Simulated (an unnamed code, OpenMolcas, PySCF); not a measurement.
# How long does CCSD(T) take for C3H12AlN?

C3H12AlN has 17 atoms, and is taken here with a charge of +1 and with spin multiplicity 2. A run at the CCSD(T)/def2-SVP level (134 basis functions) needed 29 s in the unnamed code, on 8 threads of an Arm Neoverse V2.

Neighbour distances: Al–N 1.97 Å, C–N 1.48 to 1.49 Å, Al–H 1.56 to 1.67 Å, C–H 1.10 Å. Single points, computed with the unnamed code. Settings: def2-SVP (134 functions); unrestricted. Each one ran with 8 threads of an Arm Neoverse V2.

| Method | Energy (hartree) | Correlation energy (hartree) | Wall time | Notes |
| --- | --- | --- | --- | --- |
| PBE | −417.80140 | – | 1.4 s |  |
| SVWN5 | −415.51779 | – | 0.76 s |  |
| r²SCAN | −418.05392 | – | 3.3 s |  |
| HF | −416.45114 | – | 0.80 s |  |
| B3LYP | −418.21874 | – | 1.9 s |  |
| PBE0-D4 | −417.87218 | – | 1.8 s |  |
| ωB97M-V | −418.05265 | – | 6.6 s |  |
| B2PLYP | −417.85650 | – | 2.1 s | 9 frozen orbitals |
| MP2 | −417.13275 | −0.68159 | 0.92 s | 9 frozen orbitals |
| RPA@PBE | −417.60279 | −1.19464 | 3.0 s | 9 frozen orbitals |
| CCSD(T) | −417.22816 | −0.77700 | 29 s | 9 frozen orbitals |

No ratio to PBE is drawn for the higher levels, because of different settings or searches for a lower state. MP2 gives 88 % of the correlation energy of CCSD(T).

Another geometry was used too. Neighbour distances: Al–N 2.05 Å, C–N 1.47 Å, Al–H 1.61 Å, C–H 1.09 to 1.10 Å. Single points, run with OpenMolcas 26.06. Settings: 6-31G* (98 functions); unrestricted. Each run used 1 thread of an Intel Xeon 6975P-C (Granite Rapids).

| Method | Energy (hartree) |
| --- | --- |
| PBE | −417.95596 |
| r²SCAN | −418.20260 |
| HF | −416.59128 |
| B3LYP | −418.37122 |

The geometry is the same as just above. Single points, computed with PySCF 2.14.0. Settings: 6-31G* (98 functions); unrestricted. Hardware for each run: 1 thread of an Arm Neoverse V2.

| Method | Energy (hartree) | Notes |
| --- | --- | --- |
| B3LYP | −418.37122 |  |
| B2PLYP | −417.98057 | 9 frozen orbitals |

The CCSD(T)/def2-SVP run was launched with `dft run input.yaml --threads 8 --pin off --max-ram 17400MiB --events-out events.jsonl --progress --plain --runs-dir runs`.

Each time is the wall time of a single run on a host shared with other jobs, which makes it rough. The times of the unnamed code are those of a development build of December 2026. Unless noted, its times include a search for a lower state from other starts. Results belong to these settings; their convergence is not shown here.
